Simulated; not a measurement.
# GeI4 at 2 levels of theory: results, times and hardware

GeI4 has 5 atoms, and is taken here as neutral and with spin multiplicity 1. A run at the r²SCAN-D4/def2-SVP level (136 basis functions) needed 10 s, on 2 threads of an Intel Xeon at 2.5 GHz (Skylake/Cascade Lake). Every run below took under a minute.

Neighbour distances: I–I 2.66 Å, Ge–I 2.58 Å. No bond of normal length joins GeI2 and I2, which come within 3.47 Å. Single points, run with an electronic-structure code. Each run used 2 threads of an Intel Xeon at 2.5 GHz (Skylake/Cascade Lake).

| Method | Basis | Energy (hartree) | Wall time | Notes |
| --- | --- | --- | --- | --- |
| r²SCAN-D4 | def2-SVP (136 functions) | −3268.10333 | 10 s | no search from other starts; core potential |
| HF | STO-3G (126 functions) | −29454.61482 | 20 s |  |

No ratio is drawn from the two times, since the runs differ in settings.

The r²SCAN-D4/def2-SVP run was launched with `dft run input.yaml --threads 2 --pin off --max-ram 4350MiB --events-out events.jsonl --progress --plain --runs-dir runs`.

Times are wall-clock times, each measured once on a shared host, where other jobs can slow it. The program was a development build of December 2026, and later builds may differ in speed. Unless noted, its times include a search for a lower state from other starts. The results hold for the settings shown, and need not be converged.
